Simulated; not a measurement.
# How long does CCSD(T) take for C4H13FO4Si?

C4H13FO4Si has 23 atoms, and is taken here as neutral and with spin multiplicity 1. A run at the CCSD(T)/def2-TZVPP level took 34 s, on one NVIDIA H100 GPU and 4 threads of an AMD EPYC 7R13 (Zen 3).

Neighbour distances include: Si–F 1.97 Å, Si–O 1.64 to 1.80 Å, C–O 1.40 to 1.42 Å, O–H 1.17 Å. The geometry comes from a search for a transition state. Single points, computed with an electronic-structure code. Settings: def2-TZVPP. Each one ran with one NVIDIA H100 GPU and 4 threads of an AMD EPYC 7R13 (Zen 3).

| Method | Energy (hartree) | Dipole (D) | Wall time | Notes |
| --- | --- | --- | --- | --- |
| PBE-D4 | −850.09662 | 2.05 | 2.0 s | also forces |
| r²SCAN-D4 | −850.56495 | 2.11 | 2.2 s | also forces |
| B3LYP-D4 | −850.92961 | 2.16 | 2.1 s | also forces |
| PBE0-D4 | −850.14708 | 2.15 | 2.1 s | also forces |
| ωB97M-V | −850.64937 | 2.16 | 3.4 s | also forces |
| PBE-QIDH | −849.98090 | – | 2.6 s |  |
| MP2 | −849.28703 | – | 1.8 s |  |
| CCSD(T) | −849.42212 | – | 34 s |  |

No ratio to PBE-D4 is drawn for the higher levels, because of different settings or a GPU on a shared host.

Each time is the wall time of a single run on a host shared with other jobs, which makes it rough. Other jobs may have used the GPU too. The program was a development build of December 2026, and later builds may differ in speed. Unless noted, its times include a search for a lower state from other starts. Results belong to these settings; their convergence is not shown here.
